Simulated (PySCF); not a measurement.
# How long does PBE0 take for C5H7N3?

C5H7N3 (SMILES C=Cc1cnnn1C) has 15 atoms, and is taken here as neutral and with spin multiplicity 1. An NMR calculation at the PBE0/pcSseg-1 level (171 basis functions) took 15 s in PySCF, on 1 thread of an AMD EPYC 9R14 (Zen 4). Every run below took under a minute.

Neighbour distances: N–N 1.28 to 1.33 Å, C–N 1.34 to 1.43 Å, C–C 1.33 to 1.44 Å, C–H 1.07 to 1.09 Å. NMR calculations, run with PySCF 2.14.0 (with in-house routines). Settings: density fitting.

| Method | Basis | Mean C shielding (ppm) | Mean H shielding (ppm) | HOMO–LUMO gap (eV) | Wall time | Hardware | Notes |
| --- | --- | --- | --- | --- | --- | --- | --- |
| B97-2 | IGLO-II (218 functions) | 79.1 | 26.75 | 5.29 | 36 s | 1 thread, Intel Xeon Platinum 8375C (Ice Lake) |  |
| PBE0 | pcSseg-1 (171 functions) | 74.4 | 26.12 | 5.59 | 15 s | 1 thread, AMD EPYC 9R14 (Zen 4) | also field gradients |

No ratio is drawn from the two times, since the runs differ in hardware and settings.

Each time is the wall time of a single run on a host shared with other jobs, which makes it rough. The results hold for the settings shown, and need not be converged.
